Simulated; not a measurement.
# CH7AlBN at 2 levels of theory: results, times and hardware

CH7AlBN has 11 atoms, and is taken here with a charge of +1 and with spin multiplicity 2. A run at the r²SCAN-D4/def2-SVP level (95 basis functions) needed 3.9 s, on 2 threads of an Arm Neoverse V1. Every run below took under ten seconds.

Neighbour distances include: Al–N 1.90 Å, Al–C 2.03 Å, Al–B 2.29 Å, B–N 1.64 Å. Single points, run with an electronic-structure code. Settings: unrestricted. Each run used 2 threads of an Arm Neoverse V1.

| Method | Basis | Energy (hartree) | Wall time | Notes |
| --- | --- | --- | --- | --- |
| r²SCAN-D4 | def2-SVP (95 functions) | −363.80200 | 3.9 s | no search from other starts |
| HF | STO-3G (31 functions) | −358.46833 | 0.16 s |  |

No cost ratio is given, since the runs differ in settings.

The r²SCAN-D4/def2-SVP run was launched with `dft run input.yaml --threads 2 --pin off --max-ram 4350MiB --events-out events.jsonl --progress --plain --runs-dir runs`.

Each time is the wall time of a single run on a shared host, where other jobs can slow it. The times of the program are those of a development build of December 2026. Unless noted, its times include a search for a lower state from other starts. Results belong to these settings; their convergence is not shown here.
